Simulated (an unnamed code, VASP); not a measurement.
# IrAsS: results and run times by method

The system is a crystal of composition IrAsS. A relaxation of cell and atoms at the r²SCAN+rVV10 level (6 atoms, 6×8×2 k mesh) took 81 min in VASP, with 1 MPI rank on an Intel Xeon.

Starting cell: 6 atoms, space group Pmmn, edges of 3.802, 3.046 and 9.923 Å, angles of 90°, 19.15 Å³ per atom. Relaxation of cell and atoms, computed with VASP 6.6.1. Settings: plane waves to 550 eV with PAW (As, Ir, S); a 6×8×2 k mesh; no spin polarisation. r²SCAN+rVV10 took 81 min with 1 MPI rank on an Intel Xeon. Result: relaxed volume 19.33 Å³/atom, no gap.

The time of r²SCAN+rVV10 includes a first relaxation with PBE, which took 32 min.

Starting cell: 6 atoms, space group P1, edges of 3.784, 3.066 and 9.750 Å, angles of 90.2°, 89.6° and 90.2°, 18.85 Å³ per atom. Relaxation of cell and atoms, computed with the unnamed code. Settings: plane waves to 420 eV with PAW; a 4×6×2 k mesh; no spin polarisation; PBEsol. Result: relaxed volume 19.14 Å³/atom, no gap.

Each step of the r²SCAN+rVV10 run was launched with `mpirun -np 1 vasp_std > vasp.out`.

Each time is the wall time of a single run on a shared host, where other jobs can slow it. The unnamed code was a development build of December 2026. Results belong to these settings; their convergence is not shown here.
